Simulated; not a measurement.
The cost of calculations on PHSe

PHSe has 3 atoms, and is taken here as neutral and with spin multiplicity 1. A run at the CCSD(T)/def2-QZVPP level (189 basis functions) finished in 34 s, on 1 thread of an Arm Neoverse V2. Every run below took under five minutes.

Neighbour distances: P–Se 2.22 Å, Se–H 1.47 Å. Single points, computed with an electronic-structure code. Settings: def2-QZVPP (189 functions). Each one ran with 1 thread of an Arm Neoverse V2.

Method   Energy (hartree)  Correlation energy (hartree)  Wall time  Notes
BLYP     −2743.57751       –                             27 s       unrestricted
PBE      −2743.01712       –                             27 s       unrestricted
B97M-V   −2742.99507       –                             2.0 min    unrestricted
r²SCAN   −2743.49296       –                             73 s       unrestricted
HF       −2741.20498       –                             39 s       unrestricted
B3LYP    −2743.58713       –                             38 s       unrestricted
PBE0     −2743.11535       –                             26 s       unrestricted
ωB97M-V  −2743.36245       –                             95 s       unrestricted
B2PLYP   −2742.99216       –                             39 s       19 frozen orbitals; unrestricted
CCSD(T)  −2741.53115       −0.35849                      34 s       19 frozen orbitals

No ratio to PBE is drawn for the higher levels, because of different settings or searches for a lower state. ⟨S²⟩ of the unrestricted determinant reaches 1.00, against 0.00 for a pure spin state.

The CCSD(T) run was launched with:
    dft run in.yaml --threads 1 --pin off --events-out ev --progress --plain --max-ram 2393MiB

Times are wall-clock times, each measured once on a shared host, where other jobs can slow it. The times of the program are those of a development build of December 2026. Unless noted, its times include a search for a lower state from other starts. The results hold for the settings shown, and need not be converged.
